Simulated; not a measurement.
# The cost of calculations on CH5BO2Si

CH5BO2Si (SMILES O=CB(O)[SiH3]) has 10 atoms, and is taken here as neutral and with spin multiplicity 1. A run at the CCSD(T)/def2-TZVPP level (236 basis functions) finished in 1.8 min, on 4 threads of an Arm Neoverse V1. Every run below took under five minutes.

Neighbour distances include: B–Si 2.02 Å, C–O 1.21 Å, B–O 1.34 Å, B–C 1.63 Å. Single points, run with an electronic-structure code. Each one ran with 4 threads of an Arm Neoverse V1.

| Method | Basis | Energy (hartree) | Correlation energy (hartree) | HOMO–LUMO gap (eV) | Dipole (D) | Wall time | Notes |
| --- | --- | --- | --- | --- | --- | --- | --- |
| PBE-D4 | def2-TZVPP (236 functions) | −505.61892 | – | 2.25 | 0.65 | 2.0 s | also forces |
| r²SCAN-D4 | def2-TZVPP (236 functions) | −505.87318 | – | 2.66 | 0.73 | 4.1 s | also forces |
| B3LYP-D4 | def2-TZVPP (236 functions) | −506.05801 | – | 4.33 | 0.83 | 3.8 s | also forces |
| PBE0-D4 | def2-TZVPP (236 functions) | −505.65194 | – | 4.75 | – | 2.4 s |  |
| ωB97X-V | def2-TZVPP (236 functions) | −505.90158 | – | 9.49 | – | 6.5 s |  |
| B2PLYP | def2-TZVPP (236 functions) | −505.73804 | – | – | – | 4.8 s | 9 frozen orbitals |
| MP2 | def2-QZVPP (448 functions) | −505.16686 | −0.90777 | – | – | 20 s | 9 frozen orbitals |
| CCSD(T) | def2-TZVPP (236 functions) | −505.15846 | −0.91803 | – | – | 1.8 min | 9 frozen orbitals |

With matching settings and hardware, r²SCAN-D4/def2-TZVPP took about 2.0 times as long as PBE-D4/def2-TZVPP, and B3LYP-D4/def2-TZVPP about 1.9 times. No ratio to PBE-D4/def2-TZVPP is drawn for the other higher levels, since the runs differ in settings.

The CCSD(T)/def2-TZVPP run was launched with `dft run in.yaml --threads 4 --pin off --events-out ev --progress --plain --max-ram 10444MiB`.

Times are wall-clock times, each measured once on a shared host, where other jobs can slow it. The times of the program are those of a development build of December 2026. Unless noted, its times include a search for a lower state from other starts. Results belong to these settings; their convergence is not shown here.
